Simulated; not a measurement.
# C4H6F2O2 at 2 levels of theory: results, times and hardware

C4H6F2O2 (SMILES FCC1COC(F)O1) has 14 atoms, and is taken here as neutral and with spin multiplicity 1. A run at the r²SCAN-D4/def2-SVP level (142 basis functions) finished in 1.7 s, on 4 threads of an Arm Neoverse V2.

Neighbour distances: C–F 1.37 to 1.39 Å, C–O 1.36 to 1.43 Å, C–C 1.53 to 1.54 Å, C–H 1.09 to 1.10 Å. Single points, run with an electronic-structure code. Each run used 4 threads of an Arm Neoverse V2.

| Method | Basis | Energy (hartree) | Wall time | Notes |
| --- | --- | --- | --- | --- |
| r²SCAN-D4 | def2-SVP (142 functions) | −505.52288 | 1.7 s | no search from other starts |
| HF | STO-3G (46 functions) | −496.90075 | 0.16 s |  |

No ratio is drawn from the two times, since the runs differ in settings.

The r²SCAN-D4/def2-SVP run was launched with `dft run input.yaml --threads 4 --pin off --max-ram 7830MiB --events-out events.jsonl --progress --plain --runs-dir runs`.

Each time is the wall time of a single run on a host shared with other jobs, which makes it rough. The times of the program are those of a development build of December 2026. Unless noted, its times include a search for a lower state from other starts. The results hold for the settings shown, and need not be converged.
